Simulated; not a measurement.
# The cost of calculations on CsGeCl3

The system is a crystal of composition CsGeCl3. A relaxation of cell and atoms at the r²SCAN+rVV10 level (10 atoms, 4×4×4 k mesh) finished in 20 s, on 4 threads of an Intel Xeon Platinum 8488C (Sapphire Rapids).

Starting cell: 10 atoms, space group Pm-3m, edges of 7.382 Å, angles of 60°, 28.45 Å³ per atom. Relaxation of cell and atoms, computed with an electronic-structure code. Settings: plane waves to 500 eV with PAW; a 4×4×4 k mesh; no spin polarisation. r²SCAN+rVV10 took 20 s on 4 threads of an Intel Xeon Platinum 8488C (Sapphire Rapids). Result: relaxed volume 28.65 Å³/atom, gap 0.84 eV.

Starting cell: 10 atoms, space group Fm-3m, edges of 7.724 Å, angles of 60°, 32.59 Å³ per atom. Relaxation of cell and atoms, computed with an electronic-structure code. Settings: plane waves to 420 eV with PAW; a 4×4×4 k mesh; no spin polarisation. PBEsol took 13 s on 4 threads of an Intel Xeon Platinum 8488C (Sapphire Rapids). Result: relaxed volume 28.45 Å³/atom, gap 0.62 eV.

The r²SCAN+rVV10 run was launched with `dft run input.yaml --threads 4 --pin off --max-ram 4608MiB --backend cpu --events-out ev --progress --plain --runs-dir out`.

Each time is the wall time of a single run on a shared host, where other jobs can slow it. The program was a development build of December 2026, and later builds may differ in speed. Gaps are read on the k mesh, which can miss the band edges. Results belong to these settings; their convergence is not shown here.
